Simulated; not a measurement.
NaScCl4: results and run times by method

The system is a crystal of composition NaScCl4. A relaxation of cell and atoms at the r²SCAN+rVV10 level (6 atoms, 6×6×4 k mesh) took 51 s, on 2 threads of an AMD EPYC 7R13 (Zen 3). Every run below took under five minutes.

Starting cell: 6 atoms, space group P4/mmm, edges of 4.873, 4.873 and 8.065 Å, angles of 90°, 31.92 Å³ per atom. Relaxation of cell and atoms, computed with an electronic-structure code. Settings: plane waves to 500 eV with PAW; a 6×6×4 k mesh; no spin polarisation. r²SCAN+rVV10 took 51 s on 2 threads of an AMD EPYC 7R13 (Zen 3). Result: relaxed volume 32.37 Å³/atom, gap 3.25 eV.

Starting cell: 12 atoms, space group P1, edges of 8.854, 4.447 and 6.513 Å, angles of 90.8°, 90.1° and 90°, 21.37 Å³ per atom. Relaxation of cell and atoms, computed with an electronic-structure code. Further output: fields on a grid. Settings: plane waves to 420 eV with PAW; a 2×4×4 k mesh; no spin polarisation. PBEsol took 4.3 min on one NVIDIA H100 GPU and 2 threads of an AMD EPYC 7R13 (Zen 3). Result: relaxed volume 22.77 Å³/atom, gap 3.10 eV.

The r²SCAN+rVV10 run was launched with:
    dft run input.yaml --threads 2 --pin off --max-ram 20275MiB --backend cpu --events-out ev --progress --plain --runs-dir out

Each time is the wall time of a single run on a shared host, where other jobs can slow it. Other jobs may have used the GPU too. The program was a development build of December 2026, and later builds may differ in speed. Gaps are read on the k mesh, which can miss the band edges. Results belong to these settings; their convergence is not shown here.
